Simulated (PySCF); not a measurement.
# C2H7AlFOS at 2 levels of theory: results, times and hardware

C2H7AlFOS (SMILES FCOC[S][AlH3-]) has 13 atoms, and is taken here with a charge of −1 and with spin multiplicity 1. An NMR calculation at the PBE0/pcSseg-1 level (151 basis functions) finished in 26 s in PySCF, on 1 thread of an Arm Neoverse N1. Every run below took under a minute.

Neighbour distances include: Al–S 2.30 Å, C–S 1.81 Å, C–F 1.39 Å, C–O 1.36 to 1.42 Å. NMR calculations, run with PySCF 2.14.0 (with in-house routines). Settings: density fitting. Each run used 1 thread of an Arm Neoverse N1.

| Method | Basis | Mean C shielding (ppm) | Mean H shielding (ppm) | HOMO–LUMO gap (eV) | Wall time | Notes |
| --- | --- | --- | --- | --- | --- | --- |
| B97-2 | MINI (45 functions) | 142.6 | 27.94 | 7.39 | 4.9 s |  |
| PBE0 | pcSseg-1 (151 functions) | 94.4 | 26.82 | 6.89 | 26 s | also field gradients |

No cost ratio is given, since the runs differ in settings.

Times are wall-clock times, each measured once on a host shared with other jobs, which makes it rough. The results hold for the settings shown, and need not be converged.
